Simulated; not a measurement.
# BePd3O4 at 2 levels of theory: results, times and hardware

The system is a crystal of composition BePd3O4. A run at the r²SCAN level (8 atoms, 10×6×6 k mesh) took 48 s, on 1 thread of an Intel Xeon Platinum 8375C (Ice Lake). Every run below took under five minutes.

Starting cell: 8 atoms, space group P2/m, edges of 4.889, 5.234 and 5.125 Å, angles of 90°, 114.7° and 90°, 14.89 Å³ per atom. Relaxation of cell and atoms, computed with an electronic-structure code. Settings: plane waves to 420 eV with PAW; a 4×4×4 k mesh; no spin polarisation. PBE took 2.7 min on 1 thread of an Intel Xeon Platinum 8375C (Ice Lake). Result: relaxed volume 11.87 Å³/atom, no gap.

Another cell: 8 atoms, space group P2/m, edges of 2.988, 5.334 and 6.164 Å, angles of 90°, 104.5° and 90°, 11.89 Å³ per atom. Single point with forces and stress, computed with an electronic-structure code. Settings: plane waves to 500 eV with PAW; a 10×6×6 k mesh; no spin polarisation. r²SCAN took 48 s on 1 thread of an Intel Xeon Platinum 8375C (Ice Lake). Result: no gap, pressure −4.6 GPa, largest force 0.108 eV/Å.

The r²SCAN run was launched with `dft run input.yaml --threads 1 --pin off --max-ram 2560MiB --backend cpu --events-out ev --progress --plain --runs-dir out`.

Times are wall-clock times, each measured once on a host shared with other jobs, which makes it rough. The times of the program are those of a development build of December 2026. The results hold for the settings shown, and need not be converged.
